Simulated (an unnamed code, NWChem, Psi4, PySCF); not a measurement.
# How long does CCSD(T) take for HI?

HI has 2 atoms, and is taken here with a charge of −1 and with spin multiplicity 2. A run at the CCSD(T)/def2-QZVP level (112 basis functions) took 3.6 min in the unnamed code, on 1 thread of an Arm Neoverse V1. Every run below took under five minutes.

Neighbour distances: I–H 1.61 Å. Single points, run with the unnamed code. Settings: unrestricted. Each one ran with 1 thread of an Arm Neoverse V1.

| Method | Basis | Energy (hartree) | Correlation energy (hartree) | Wall time | Notes |
| --- | --- | --- | --- | --- | --- |
| BLYP | def2-TZVPPD (76 functions) | −298.22413 | – | 20 s | core potential |
| PBE | def2-TZVPPD (76 functions) | −298.26803 | – | 19 s | core potential |
| r²SCAN | def2-TZVPPD (76 functions) | −298.39658 | – | 44 s | core potential |
| HF | def2-TZVPPD (76 functions) | −297.19192 | – | 5.4 s | core potential |
| B3LYP | def2-TZVPPD (76 functions) | −298.38106 | – | 25 s | core potential |
| HSE06 | def2-TZVPPD (76 functions) | −298.28988 | – | 30 s | core potential |
| PBE0 | def2-TZVPPD (76 functions) | −298.29138 | – | 22 s | core potential |
| B2PLYP | def2-TZVPPD (76 functions) | −298.10776 | – | 28 s | 4 frozen orbitals; core potential |
| MP2 | def2-TZVPPD (76 functions) | −297.70730 | −0.51539 | 8.4 s | 4 frozen orbitals; core potential |
| RPA@PBE | def2-TZVPPD (76 functions) | −297.85767 | −0.67856 | 36 s | 4 frozen orbitals; core potential |
| CCSD(T) | def2-TZVPPD (76 functions) | −297.69183 | −0.49991 | 22 s | 4 frozen orbitals; core potential |
| CCSD(T) | def2-QZVP (112 functions) | −297.85128 | −0.66787 | 3.6 min | 4 frozen orbitals; core potential; also forces |
| CCSDT | STO-3G (28 functions) | −6850.93644 | 0.00000 | 0.40 s | 18 frozen orbitals |
| CCSDT(Q) | STO-3G (28 functions) | −6850.93644 | 0.00000 | 0.42 s | 18 frozen orbitals |
| CCSDTQ | STO-3G (28 functions) | −6850.93644 | 0.00000 | 1.1 s | 18 frozen orbitals |
| full CI | STO-3G (28 functions) | −6850.93644 | – | 1.1 s | 18 frozen orbitals |

No ratio to PBE/def2-TZVPPD is drawn for the higher levels, because of different settings or searches for a lower state. The highest filled level lies above zero in at least one run, where the extra charge is then held only by the finite basis. MP2/def2-TZVPPD gives 103 % of the correlation energy of CCSD(T)/def2-TZVPPD. The T1 diagnostic reaches 0.097, so coupled cluster is less dependable here than usual.

The geometry is the same as above. Single points, computed with Psi4 1.11. Settings: core potential.

| Method | Basis | Energy (hartree) | Correlation energy (hartree) | Hardware | Notes |
| --- | --- | --- | --- | --- | --- |
| PBE | def2-TZVPPD (76 functions) | −298.26803 | – | 1 thread, Intel Xeon 6975P-C (Granite Rapids) | unrestricted; also forces |
| M06-L | def2-TZVPPD (76 functions) | −298.44074 | – | 1 thread, Intel Xeon 6975P-C (Granite Rapids) | unrestricted; also forces |
| B3LYP | def2-TZVPPD (76 functions) | −298.38105 | – | 1 thread, Intel Xeon 6975P-C (Granite Rapids) | unrestricted; also forces |
| B2PLYP | def2-TZVPPD (76 functions) | −298.10777 | – | 1 thread, Intel Xeon 6975P-C (Granite Rapids) | 4 frozen orbitals; unrestricted |
| CCSD | def2-TZVP (56 functions) | −297.66534 | −0.49651 | 1 thread, AMD EPYC 7B13 (Zen 3) | 4 frozen orbitals; restricted open-shell |

The highest filled level lies above zero in at least one run, where the extra charge is then held only by the finite basis.

The geometry is the same as above. Single points, computed with NWChem 7.3.0. Settings: def2-TZVPPD (76 functions); unrestricted; core potential.

| Method | Energy (hartree) | Correlation energy (hartree) | Hardware | Notes |
| --- | --- | --- | --- | --- |
| SVWN5 | −297.86281 | – | 1 thread, AMD EPYC 7R43 (Zen 3) |  |
| r²SCAN | −298.39658 | – | 1 thread, AMD EPYC 7R43 (Zen 3) |  |
| HF | −297.19192 | – | 1 thread, Intel Xeon Platinum 8488C (Sapphire Rapids) |  |
| PBE0 | −298.29138 | – | 1 thread, AMD EPYC 7R43 (Zen 3) |  |
| B2PLYP | −298.10776 | – | 1 thread, AMD EPYC 7R43 (Zen 3) | 4 frozen orbitals |
| MP2 | −297.70730 | −0.51539 | 1 thread, Intel Xeon Platinum 8488C (Sapphire Rapids) | 4 frozen orbitals |
| MP3 | −297.67621 | −0.48429 | 1 thread, AMD EPYC 7R43 (Zen 3) | 4 frozen orbitals |

The highest filled level lies above zero in at least one run, where the extra charge is then held only by the finite basis.

The geometry is the same as above. Single points, computed with PySCF 2.14.0. Settings: def2-TZVPPD (76 functions); unrestricted; core potential. Hardware for each run: 1 thread of an Arm Neoverse V2.

| Method | Energy (hartree) | Correlation energy (hartree) | Notes |
| --- | --- | --- | --- |
| PBE | −298.26803 | – |  |
| r²SCAN | −298.39658 | – |  |
| B3LYP | −298.38106 | – |  |
| B2PLYP | −298.10776 | – | 4 frozen orbitals |
| CCSD(T) | −297.69183 | −0.49991 | 4 frozen orbitals |

The highest filled level lies above zero in at least one run, where the extra charge is then held only by the finite basis. The T1 diagnostic reaches 0.097, so coupled cluster is less dependable here than usual.

The CCSD(T)/def2-QZVP run was launched with `dft run job.yaml --threads 1 --pin off --max-ram 2610MiB --events-out events.jsonl --progress --plain --runs-dir runs`.

Times are wall-clock times, each measured once on a shared host, where other jobs can slow it. The times of the unnamed code are those of a development build of December 2026. Unless noted, its times include a search for a lower state from other starts. The results hold for the settings shown, and need not be converged.
